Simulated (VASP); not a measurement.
# Timings for Na2AlCPO7: PBE and r²SCAN

The system is a periodic cell of composition Na2AlCPO7. A run at the r²SCAN level (24 atoms, 4×3×3 k mesh) needed 18 min in VASP, with 1 MPI rank on an Intel Xeon 6975P-C (Granite Rapids).

Cell: 24 atoms, space group P2_1/m, edges of 5.172, 6.404 and 8.887 Å, angles of 90°, 91.8° and 90°, 12.26 Å³ per atom. Single points with forces, stress and field gradients, computed with VASP 6.6.1. Settings: plane waves to 520 eV with PAW (Al, C, Na_pv, O, P); a 4×3×3 k mesh; no spin polarisation. Each one ran with 1 MPI rank on an Intel Xeon 6975P-C (Granite Rapids).
- PBE: 7.0 min; gap 5.08 eV, pressure 0.4 GPa, largest force 0.195 eV/Å
- r²SCAN: 18 min; gap 5.73 eV, pressure −4.5 GPa, largest force 0.557 eV/Å

No ratio is drawn from the two times, since the runs differ in settings. The gap is 0.65 eV wider with r²SCAN than with PBE. The time of r²SCAN includes a first step with PBE, which took 4.4 min.

Each step of the r²SCAN run was launched with `mpirun -np 1 vasp_std > vasp.out`.

Each time is the wall time of a single run on a shared host, where other jobs can slow it. Gaps are read on the k mesh, which can miss the band edges. Results belong to these settings; their convergence is not shown here.
